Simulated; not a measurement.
# What PBE and r²SCAN cost for CoNi2Si3

The system is a crystal of composition CoNi2Si3. A run at the r²SCAN level (12 atoms, 12×4×8 k mesh) needed 1.9 min, on 4 threads of an Intel Xeon at 2.7 GHz. Every run below took under five minutes.

Cell: 12 atoms, space group Pmmn, edges of 3.184, 9.211 and 4.729 Å, angles of 90°, 11.56 Å³ per atom. Single points with forces, stress, bands on a path, DOS, populations and fields on a grid, computed with an electronic-structure code. Settings: a 12×4×8 k mesh; no spin polarisation. Hardware for each run: 4 threads of an Intel Xeon at 2.7 GHz.

| Method | Basis | Gap (eV) | Pressure (GPa) | Largest force (eV/Å) | Wall time |
| --- | --- | --- | --- | --- | --- |
| PBE | PAW, 420 eV | none | 0.0 | 0.001 | 76 s |
| r²SCAN | PAW, 500 eV | none | −6.0 | 0.062 | 1.9 min |

No ratio is drawn from the two times, since the runs differ in settings.

The r²SCAN run was launched with `dft run input.yaml --threads 4 --pin off --max-ram 8192MiB --backend cpu --events-out ev --progress --plain --runs-dir out`.

Times are wall-clock times, each measured once on a host shared with other jobs, which makes it rough. The program was a development build of December 2026, and later builds may differ in speed. The results hold for the settings shown, and need not be converged.
